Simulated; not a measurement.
The cost of calculations on SiH2SO2

SiH2SO2 has 6 atoms, and is taken here as neutral and with spin multiplicity 1. A run at the CCSD(T)/def2-TZVPP level (174 basis functions) needed 25 s, on 2 threads of an Intel Xeon. Every run below took under a minute.

Neighbour distances include: Si–S 2.21 Å, S–O 1.47 Å, Si–O 1.51 Å, S–H 1.39 Å. Single points, computed with an electronic-structure code. Settings: def2-TZVPP (174 functions). Hardware for each run: 2 threads of an Intel Xeon.

Method     Energy (hartree)  Correlation energy (hartree)  HOMO–LUMO gap (eV)  Wall time  Notes
PBE-D4     −838.92633        –                             –                   2.3 s
r²SCAN-D4  −839.26240        –                             –                   3.7 s
B3LYP-D4   −839.42742        –                             –                   3.0 s
PBE0-D4    −838.96371        –                             5.20                2.8 s
ωB97M-V    −839.29612        –                             –                   6.5 s
CCSD(T)    −838.20212        −0.82760                      –                   25 s       12 frozen orbitals

On like hardware and at like settings, r²SCAN-D4 took about 1.6 times as long as PBE-D4, ωB97M-V about 2.9 times and CCSD(T) about 11 times.

The CCSD(T) run was launched with:
    dft run in.yaml --threads 2 --pin off --events-out ev --progress --plain --max-ram 4352MiB

Times are wall-clock times, each measured once on a shared host, where other jobs can slow it. The times of the program are those of a development build of December 2026. Unless noted, its times include a search for a lower state from other starts. The results hold for the settings shown, and need not be converged.
